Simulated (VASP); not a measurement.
The cost of calculations on Ta6P4

The system is an interface cell of composition Ta6P4. A run at the r²SCAN level (10 atoms, 10×8×1 k mesh) finished in 56 min in VASP, with 1 MPI rank on an AMD EPYC (Zen 5).

Cell: 10 atoms, edges of 3.192, 4.450 and 23.627 Å, angles of 90°. Single point with forces and stress, computed with VASP 6.6.1. Settings: plane waves to 400 eV with PAW (P, Ta_pv); a 10×8×1 k mesh; no spin polarisation. PBEsol-D4 took 9.5 min with 1 MPI rank on an Intel Xeon (Emerald Rapids). Result: no gap, largest force 0.041 eV/Å.

Another structure of this composition: 10 atoms, edges of 3.307, 4.609 and 23.674 Å, angles of 90°. Single point with forces and stress, computed with VASP 6.6.1. Settings: plane waves to 440 eV with PAW (P, Ta_pv); a 10×8×1 k mesh; no spin polarisation. r²SCAN took 56 min with 1 MPI rank on an AMD EPYC (Zen 5). Result: no gap, largest force 0.108 eV/Å.

The time of r²SCAN includes a first step with PBE, which took 14 min.

Each step of the r²SCAN run was launched with:
    mpirun -np 1 vasp_std > vasp.out

Times are wall-clock times, each measured once on a host shared with other jobs, which makes it rough. Results belong to these settings; their convergence is not shown here.
